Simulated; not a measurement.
# Hf27CH4O55 at 3 levels of theory: results, times and hardware

The system is a slab of composition Hf27CH4O55. A run at the HSE06-D3(BJ) level (87 atoms, 1×1×1 k mesh) needed 20 s, on one NVIDIA H100 GPU and 4 threads of an AMD EPYC 7R13 (Zen 3). Every run below took under a minute.

Cell: 87 atoms, edges of 10.776, 10.776 and 22.832 Å, angles of 90°, 90° and 60°. Single points, computed with an electronic-structure code. Settings: a 1×1×1 k mesh; no spin polarisation. Hardware for each run: one NVIDIA H100 GPU and 4 threads of an AMD EPYC 7R13 (Zen 3).
- PBE (plane waves to 420 eV with PAW; also forces): 3.0 s; gap 4.11 eV, largest force 0.634 eV/Å
- r²SCAN (plane waves to 500 eV with PAW; also forces): 3.8 s; gap 4.59 eV, largest force 0.789 eV/Å
- HSE06-D3(BJ) (plane waves to 420 eV with PAW): 20 s; gap 5.79 eV

No ratio to PBE is drawn for r²SCAN or HSE06-D3(BJ), since the runs differ in settings. From PBE to HSE06-D3(BJ) the gap goes from 4.11 to 5.79 eV. The forces show that the atoms are well away from equilibrium.

Times are wall-clock times, each measured once on a host shared with other jobs, which makes it rough. Other jobs may have used the GPU too. The program was a development build of December 2026, and later builds may differ in speed. Gaps lie between the cell's highest filled and lowest empty level on the k mesh. Results belong to these settings; their convergence is not shown here.
